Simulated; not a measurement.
Ba8MgHf7O24 at 2 levels of theory: results, times and hardware

The system is a supercell of composition Ba8MgHf7O24. A run at the HSE06 level (40 atoms, 1×1×1 shifted k mesh) finished in 42 s, on one NVIDIA GB200 GPU and 8 threads of an Arm Neoverse V2. Every run below took under a minute.

Cell: 40 atoms, edges of 8.315 Å, angles of 90°, 14.37 Å³ per atom. Single points with forces, populations and analysis of states, run with an electronic-structure code. Settings: a 1×1×1 shifted k mesh; spin-polarised; symmetry off. Each run used one NVIDIA GB200 GPU and 8 threads of an Arm Neoverse V2.

Method  Basis        Gap (eV)  Largest force (eV/Å)  Net moment (μB)  Wall time
r²SCAN  PAW, 500 eV  0.06      0.156                 2.00             4.9 s
HSE06   PAW, 420 eV  0.66      0.959                 2.00             42 s

No ratio is drawn from the two times, since the runs differ in settings. At one k point in this cell, the results of HSE06 may be off.

The HSE06 run was launched with:
    dft run in.yaml --threads 8 --pin off --max-ram 118750MiB --runs-dir r --events-out ev --progress --plain --backend cuda --devices 0, --max-vram 170GiB

Each time is the wall time of a single run on a host shared with other jobs, which makes it rough. Other jobs may have used the GPU too. The times of the program are those of a development build of December 2026. With spin, its times can include a search for a lower state. Gaps lie between the cell's highest filled and lowest empty level on the k mesh. The 1×1×1 mesh is coarse, and a denser one would cost more. Results belong to these settings; their convergence is not shown here.
